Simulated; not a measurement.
# How long does CCSD(T) take for Mo4?

Mo4 has 4 atoms, and is taken here as neutral and with spin multiplicity 1. A run at the CCSD(T)/def2-TZVP level (160 basis functions) needed 3.4 min, on 4 threads of an Arm Neoverse V2, building on an earlier run. Every run below took under five minutes.

Neighbour distances: Mo–Mo 2.21 to 2.98 Å. Single points, computed with an electronic-structure code. Settings: no search from other starts. Each one ran with 4 threads of an Arm Neoverse V2.

| Method | Basis | Energy (hartree) | Correlation energy (hartree) | HOMO–LUMO gap (eV) | Wall time | Notes |
| --- | --- | --- | --- | --- | --- | --- |
| LDA | def2-TZVP (160 functions) | −272.32892 | – | 0.81 | 1.1 s | core potential; started from an earlier run |
| PBE-D4 | def2-TZVP (160 functions) | −272.89718 | – | 0.89 | 2.3 s | core potential; started from an earlier run |
| r²SCAN-D4 | def2-TZVP (160 functions) | −272.85704 | – | 1.23 | 5.5 s | core potential; started from an earlier run; also forces |
| HF | STO-3G (108 functions) | −15743.34351 | – | 7.71 | 12 s |  |
| LC-ωPBE | def2-TZVP (160 functions) | −272.54542 | – | 6.23 | 3.2 s | core potential; started from an earlier run |
| PBE0-D4 | def2-TZVP (160 functions) | −272.63558 | – | 2.41 | 3.2 s | core potential; started from an earlier run |
| r²SCANh-D4 | def2-TZVP (160 functions) | −272.74391 | – | 1.79 | 5.5 s | core potential; started from an earlier run |
| RPA@PBE | def2-TZVP (160 functions) | −272.16040 | −2.59183 | – | 5.5 s | no frozen orbitals; core potential; started from an earlier run |
| CCSD(T) | def2-TZVP (160 functions) | −271.66258 | −2.01939 | – | 3.4 min | no frozen orbitals; core potential; started from an earlier run |

No ratio to PBE-D4/def2-TZVP is drawn for the higher levels, because of different settings or a start from an earlier run. The T1 diagnostic reaches 0.099, so coupled cluster is less dependable here than usual.

The CCSD(T)/def2-TZVP run was launched with `dft run in.yaml --threads 4 --pin off --events-out ev --progress --plain --max-ram 3916MiB`.

Times are wall-clock times, each measured once on a host shared with other jobs, which makes it rough. The program was a development build of December 2026, and later builds may differ in speed. The results hold for the settings shown, and need not be converged.
